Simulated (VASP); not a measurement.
# How long does r²SCAN take for Ba2Be?

The system is a crystal of composition Ba2Be. A run at the r²SCAN-D4 level (6 atoms, 8×8×8 k mesh) needed 14 min in VASP, with 1 MPI rank on an AMD EPYC (Zen 5).

Cell: 6 atoms, space group Fd-3m, edges of 7.079 Å, angles of 60°, 41.81 Å³ per atom. Single points, run with VASP 6.6.1. Settings: an 8×8×8 k mesh; no spin polarisation. Each run used 1 MPI rank on an AMD EPYC (Zen 5).

| Method | Basis | Gap (eV) | Pressure (GPa) | Wall time | Notes |
| --- | --- | --- | --- | --- | --- |
| PBE | PAW (Ba_sv, Be), 520 eV | none | 0.4 | 5.5 min | also fields on a grid |
| r²SCAN-D4 | PAW (Ba_sv, Be), 660 eV | none | 0.7 | 14 min |  |

No cost ratio is given, since the runs differ in settings. The time of r²SCAN-D4 includes a first step with PBE, which took 3.6 min.

Each step of the r²SCAN-D4 run was launched with `mpirun -np 1 vasp_std > vasp.out`.

Each time is the wall time of a single run on a shared host, where other jobs can slow it. The results hold for the settings shown, and need not be converged.
